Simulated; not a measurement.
# Timings for CH9FO2Si3: r²SCAN, CCSD(T) and more

CH9FO2Si3 (SMILES F[SiH](CO[SiH3])O[SiH3]) has 16 atoms, and is taken here as neutral and with spin multiplicity 1. A run at the CCSD(T)/def2-SVP level (155 basis functions) needed 40 s, on 4 threads of an Arm Neoverse V1.

Neighbour distances include: Si–F 1.63 Å, Si–O 1.64 to 1.68 Å, Si–C 1.89 Å, C–O 1.43 Å. Single points, computed with an electronic-structure code. Each run used 4 threads of an Arm Neoverse V1.

| Method | Basis | Energy (hartree) | Correlation energy (hartree) | Wall time | Notes |
| --- | --- | --- | --- | --- | --- |
| MP2 | def2-TZVPP (376 functions) | −1160.69221 | −1.25831 | 12 s | 19 frozen orbitals |
| CCSD(T) | def2-SVP (155 functions) | −1159.82373 | −1.07749 | 40 s | 19 frozen orbitals |

No cost ratio is given, since the runs differ in settings.

Another geometry was used too. Neighbour distances include: Si–F 1.61 Å, Si–O 1.60 to 1.63 Å, Si–C 1.90 Å, C–O 1.41 Å. Single point, run with an electronic-structure code. Settings: def2-SVP (155 functions); no search from other starts. r²SCAN-D4 took 2.6 s on 4 threads of an Arm Neoverse V1. Result: energy −1161.71253 hartree.

The CCSD(T)/def2-SVP run was launched with `dft run input.yaml --threads 4 --pin off --max-ram 7830MiB --events-out events.jsonl --progress --plain --runs-dir runs`.

Times are wall-clock times, each measured once on a host shared with other jobs, which makes it rough. The program was a development build of December 2026, and later builds may differ in speed. Unless noted, its times include a search for a lower state from other starts. The results hold for the settings shown, and need not be converged.
